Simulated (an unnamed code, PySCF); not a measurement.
# The cost of calculations on C4H9NSe

C4H9NSe (SMILES C=C(CN)[Se]C) has 15 atoms, and is taken here as neutral and with spin multiplicity 1. A TDDFT calculation at the CAM-B3LYP/def2-SVPD level (213 basis functions) finished in PySCF.

Neighbour distances include: C–Se 1.92 to 1.95 Å, C–N 1.45 Å, C–C 1.33 to 1.50 Å, N–H 1.01 Å. Single points, run with the unnamed code. Hardware for each run: 4 threads of an Arm Neoverse V1.

| Method | Basis | Energy (hartree) | Wall time | Notes |
| --- | --- | --- | --- | --- |
| r²SCAN-D4 | def2-SVP (147 functions) | −2613.52580 | 2.1 s | no search from other starts |
| HF | STO-3G (52 functions) | −2582.10611 | 0.24 s |  |

No cost ratio is given, since the runs differ in settings.

Another geometry was used too. Neighbour distances include: C–Se 1.91 to 1.93 Å, C–N 1.45 Å, C–C 1.34 to 1.51 Å, N–H 1.02 Å. TDDFT calculation with polarisability, run with PySCF 2.14.0 (with in-house routines). Settings: def2-SVPD (213 functions); density fitting; continuum solvent, methanol; CAM-B3LYP (6 singlets). Result: lowest singlet excitation 4.93 eV, HOMO–LUMO gap 8.31 eV.

The r²SCAN-D4/def2-SVP run was launched with `dft run input.yaml --threads 4 --pin off --max-ram 7830MiB --events-out events.jsonl --progress --plain --runs-dir runs`.

Each time is the wall time of a single run on a shared host, where other jobs can slow it. The times of the unnamed code are those of a development build of December 2026. Unless noted, its times include a search for a lower state from other starts. The results hold for the settings shown, and need not be converged.
